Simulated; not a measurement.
# The cost of calculations on Li3Pt

The system is a crystal of composition Li3Pt. A run at the r²SCAN level (8 atoms, 14×14×6 k mesh) needed 61 s, on 4 threads of an Intel Xeon 6975P-C (Granite Rapids). Every run below took under five minutes.

Cell: 8 atoms, space group Cmcm, edges of 6.742, 6.742 and 7.231 Å, angles of 90°, 90° and 156.5°, 16.41 Å³ per atom. Single points with forces, stress, bands on a path, DOS, Bader charges, populations and fields on a grid, run with an electronic-structure code. Settings: a 14×14×6 k mesh; no spin polarisation. Each run used 4 threads of an Intel Xeon 6975P-C (Granite Rapids).

| Method | Basis | Gap (eV) | Pressure (GPa) | Largest force (eV/Å) | Wall time |
| --- | --- | --- | --- | --- | --- |
| PBE | PAW, 420 eV | none | 0.0 | 0.004 | 38 s |
| r²SCAN | PAW, 500 eV | none | −0.9 | 0.085 | 61 s |

No cost ratio is given, since the runs differ in settings.

The r²SCAN run was launched with `dft run input.yaml --threads 4 --pin off --max-ram 8192MiB --backend cpu --events-out ev --progress --plain --runs-dir out`.

Times are wall-clock times, each measured once on a host shared with other jobs, which makes it rough. The program was a development build of December 2026, and later builds may differ in speed. Results belong to these settings; their convergence is not shown here.
